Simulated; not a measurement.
# LiSiNHF at 2 levels of theory: results, times and hardware

LiSiNHF (SMILES [Li][N][SiH+]F) has 5 atoms, and is taken here with a charge of +1 and with spin multiplicity 2. A run at the r²SCAN-D4/def2-SVP level (60 basis functions) needed 6.3 s, on 1 thread of an Intel Xeon at 2.5 GHz (Skylake/Cascade Lake). Every run below took under ten seconds.

Neighbour distances: Si–F 1.58 Å, Si–N 1.64 Å, Li–N 1.89 Å, Si–H 1.44 Å. Single points, run with an electronic-structure code. Settings: unrestricted. Hardware for each run: 1 thread of an Intel Xeon at 2.5 GHz (Skylake/Cascade Lake).

| Method | Basis | Energy (hartree) | Wall time | Notes |
| --- | --- | --- | --- | --- |
| r²SCAN-D4 | def2-SVP (60 functions) | −451.66140 | 6.3 s | no search from other starts |
| HF | STO-3G (25 functions) | −445.14357 | 2.1 s |  |

No cost ratio is given, since the runs differ in settings. A busy host probably lengthened the run of HF/STO-3G.

The r²SCAN-D4/def2-SVP run was launched with `dft run input.yaml --threads 1 --pin off --max-ram 2610MiB --events-out events.jsonl --progress --plain --runs-dir runs`.

Times are wall-clock times, each measured once on a shared host, where other jobs can slow it. The times of the program are those of a development build of December 2026. Unless noted, its times include a search for a lower state from other starts. The results hold for the settings shown, and need not be converged.
